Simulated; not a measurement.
# How long does CCSD(T) take for C3H8Zn?

C3H8Zn has 12 atoms, and is taken here with a charge of +1 and with spin multiplicity 2. A run at the CCSD(T)/def2-TZVPP level (269 basis functions) finished in 16 s, on one NVIDIA H100 GPU and 2 threads of an AMD EPYC 7R13 (Zen 3). Every run below took under a minute.

Neighbour distances: Zn–C 1.94 to 1.96 Å, C–C 1.53 Å, C–H 1.09 to 1.10 Å. Single points, run with an electronic-structure code. Settings: unrestricted.

| Method | Basis | Energy (hartree) | Correlation energy (hartree) | Wall time | Hardware | Notes |
| --- | --- | --- | --- | --- | --- | --- |
| PBE-D4 | def2-TZVPP (269 functions) | −1897.81075 | – | 8.5 s | 2 threads, AMD EPYC 7R13 (Zen 3) |  |
| r²SCAN-D4 | def2-TZVPP (269 functions) | −1898.15550 | – | 14 s | 2 threads, AMD EPYC 7R13 (Zen 3) |  |
| B3LYP-D4 | def2-TZVPP (269 functions) | −1898.31330 | – | 11 s | 2 threads, AMD EPYC 7R13 (Zen 3) |  |
| PBE0-D4 | def2-TZVPP (269 functions) | −1897.84563 | – | 11 s | 2 threads, AMD EPYC 7R13 (Zen 3) |  |
| ωB97M-V | def2-TZVPP (269 functions) | −1898.05430 | – | 51 s | 2 threads, AMD EPYC 7R13 (Zen 3) |  |
| B2PLYP | def2-TZVPP (269 functions) | −1897.83862 | – | 33 s | 2 threads, AMD EPYC 7R13 (Zen 3) | 12 frozen orbitals |
| MP2 | def2-QZVPP (511 functions) | −1896.91974 | −1.07944 | 11 s | 1 × NVIDIA H100 + 2 threads, AMD EPYC 7R13 (Zen 3) | 12 frozen orbitals |
| CCSD(T) | def2-TZVPP (269 functions) | −1896.84142 | −1.04853 | 16 s | 1 × NVIDIA H100 + 2 threads, AMD EPYC 7R13 (Zen 3) | 12 frozen orbitals |

No ratio to PBE-D4/def2-TZVPP is drawn for the higher levels, because of different hardware or settings or searches for a lower state. A busy host probably lengthened the runs of B2PLYP/def2-TZVPP and CCSD(T)/def2-TZVPP.

The CCSD(T)/def2-TZVPP run was launched with `dft run in.yaml --threads 2 --pin off --events-out ev --progress --plain --max-ram 20480MiB --backend cuda --devices 0, --max-vram 18GiB`.

Times are wall-clock times, each measured once on a shared host, where other jobs can slow it. Other jobs may have used the GPU too. The program was a development build of December 2026, and later builds may differ in speed. Unless noted, its times include a search for a lower state from other starts. Results belong to these settings; their convergence is not shown here.
